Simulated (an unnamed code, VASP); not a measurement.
# What PBEsol and HSE06 cost for Ca3MgO4

The system is an interface cell of composition Ca3MgO4.

Cell: 8 atoms, edges of 3.371, 3.371 and 9.167 Å, angles of 90°. Single points with forces, populations and analysis of states, computed with the unnamed code. Settings: a 4×4×1 k mesh; no spin polarisation. Each run used one NVIDIA GB300 GPU and 8 threads of an Arm Neoverse V2.

| Method | Basis | Gap (eV) | Largest force (eV/Å) |
| --- | --- | --- | --- |
| r²SCAN | PAW, 500 eV | 4.32 | 0.078 |
| HSE06 | PAW, 420 eV | 5.44 | 0.081 |

The cell is the same as above. Single points with forces, stress and fields on a grid, run with VASP 6.6.1. Settings: no spin polarisation. Each run used 1 MPI rank on an AMD EPYC (Zen 5).

| Method | Basis | k mesh | Gap (eV) | Largest force (eV/Å) | Wall time |
| --- | --- | --- | --- | --- | --- |
| PBEsol | PAW (Ca_sv, Mg, O), 520 eV | 6×6×2 | 3.66 | 0.038 | 70 s |
| r²SCAN | PAW (Ca_sv, Mg, O), 580 eV | 4×4×1 | 4.30 | 0.139 | 93 s |
| HSE06 | PAW (Ca_sv, Mg, O), 520 eV | 4×4×1 | 5.40 | 0.112 | 17 min |

No ratio to PBEsol is drawn for r²SCAN or HSE06, since the runs differ in settings. The times of r²SCAN and HSE06 include a first step with PBE, which took 23 s and 22 s.

Each step of the HSE06 (VASP) run was launched with `mpirun -np 1 vasp_std > vasp.out`.

Each time is the wall time of a single run on a host shared with other jobs, which makes it rough. Other jobs may have used the GPU too. Gaps lie between the cell's highest filled and lowest empty level on the k mesh. The results hold for the settings shown, and need not be converged.
